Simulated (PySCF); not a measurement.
How long does CCSD take for GaSi2NH5Cl?

GaSi2NH5Cl has 10 atoms, and is taken here as neutral and with spin multiplicity 1. A run at the CCSD/def2-SVP level (125 basis functions) needed 36 s in PySCF, on 1 thread of an AMD EPYC 9R14 (Zen 4). Every run below took under a minute.

Neighbour distances include: Ga–Cl 2.16 Å, Ga–Si 2.47 to 2.76 Å, Si–N 1.72 Å, Si–H 1.50 to 1.52 Å. Single points, computed with PySCF 2.14.0. Each run used 1 thread of an AMD EPYC 9R14 (Zen 4).

Method  Basis                     Energy (hartree)  Correlation energy (hartree)  HOMO–LUMO gap (eV)  Dipole (D)  Wall time  Notes
HF      def2-SVP (125 functions)  −3017.34454       –                             8.43                2.53        16 s       also forces
B3LYP   6-31G* (117 functions)    −3021.58500       –                             3.48                3.19        53 s       Cartesian functions; also forces
PBE0    def2-SVP (125 functions)  −3020.47940       –                             3.82                2.70        39 s       also forces
B2PLYP  STO-3G (55 functions)     −2985.78174       –                             –                   –           19 s       25 frozen orbitals
CCSD    def2-SVP (125 functions)  −3018.09768       −0.75314                      –                   –           36 s       25 frozen orbitals

At the same numerical settings on the same kind of machine, PBE0/def2-SVP took about 2.5 times as long as HF/def2-SVP. No ratio to HF/def2-SVP is drawn for B3LYP/6-31G*, B2PLYP/STO-3G or CCSD/def2-SVP, since the runs differ in settings.

The CCSD/def2-SVP run was launched with:
    OMP_NUM_THREADS=1 python run.py

Each time is the wall time of a single run on a host shared with other jobs, which makes it rough. The results hold for the settings shown, and need not be converged.
